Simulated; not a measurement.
Te4Se: results and run times by method

Te4Se has 5 atoms, and is taken here with a charge of −1 and with spin multiplicity 2. A run at the RPA@PBE/def2-TZVPD level (293 basis functions) needed 45 s, on 4 threads of an Arm Neoverse V1, building on an earlier run.

Neighbour distances: Te–Te 2.69 to 2.81 Å, Te–Se 2.47 Å. Single points, computed with an electronic-structure code. Settings: def2-TZVPD (293 functions); unrestricted; no search from other starts; core potential; started from an earlier run. Each one ran with 4 threads of an Arm Neoverse V1.

Method     Energy (hartree)  Correlation energy (hartree)  Wall time  Notes
BLYP-D4    −3473.74105       –                             16 s
revPBE-D4  −3473.88220       –                             16 s
B97M-V     −3473.37607       –                             49 s
r²SCAN-D4  −3474.28606       –                             26 s
PBE0-D4    −3473.63671       –                             34 s
MP2        −3470.12835       −2.10314                      52 s       25 frozen orbitals
RPA@PBE    −3470.66047       −2.73784                      45 s       25 frozen orbitals

No ratio to BLYP-D4 is drawn for the higher levels, because of a start from an earlier run.

The RPA@PBE run was launched with:
    dft run in.yaml --threads 4 --pin off --events-out ev --progress --plain --max-ram 4787MiB

Each time is the wall time of a single run on a shared host, where other jobs can slow it. The program was a development build of December 2026, and later builds may differ in speed. Results belong to these settings; their convergence is not shown here.
